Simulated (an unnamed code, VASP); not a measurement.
The cost of calculations on Cs2GeBr4

The system is a crystal of composition Cs2GeBr4. A relaxation of cell and atoms at the r²SCAN+rVV10 level (7 atoms, 4×4×4 k mesh) needed 3.3 min in the unnamed code, on 4 threads of an Arm Neoverse V2.

Starting cell: 7 atoms, space group I-42m, edges of 8.185 Å, angles of 117.1°, 117.1° and 95.1°, 57.57 Å³ per atom. Relaxation of cell and atoms, run with the unnamed code. Settings: plane waves to 500 eV with PAW; a 4×4×4 k mesh; no spin polarisation. r²SCAN+rVV10 took 3.3 min on 4 threads of an Arm Neoverse V2. Result: relaxed volume 42.87 Å³/atom, gap 1.39 eV.

The cell is the same as at the start above. Single point with forces, stress and fields on a grid, computed with VASP 6.6.1. Settings: plane waves to 500 eV with PAW (Br, Cs_sv, Ge_d); a 6×6×6 k mesh; no spin polarisation; PBEsol. Result: gap 2.61 eV, pressure 0.0 GPa, largest force 0.015 eV/Å.

The r²SCAN+rVV10 run was launched with:
    dft run input.yaml --threads 4 --pin off --max-ram 4608MiB --backend cpu --events-out ev --progress --plain --runs-dir out

Each time is the wall time of a single run on a shared host, where other jobs can slow it. The unnamed code was a development build of December 2026, and later builds may differ in speed. Gaps are read on the k mesh, which can miss the band edges. The results hold for the settings shown, and need not be converged.
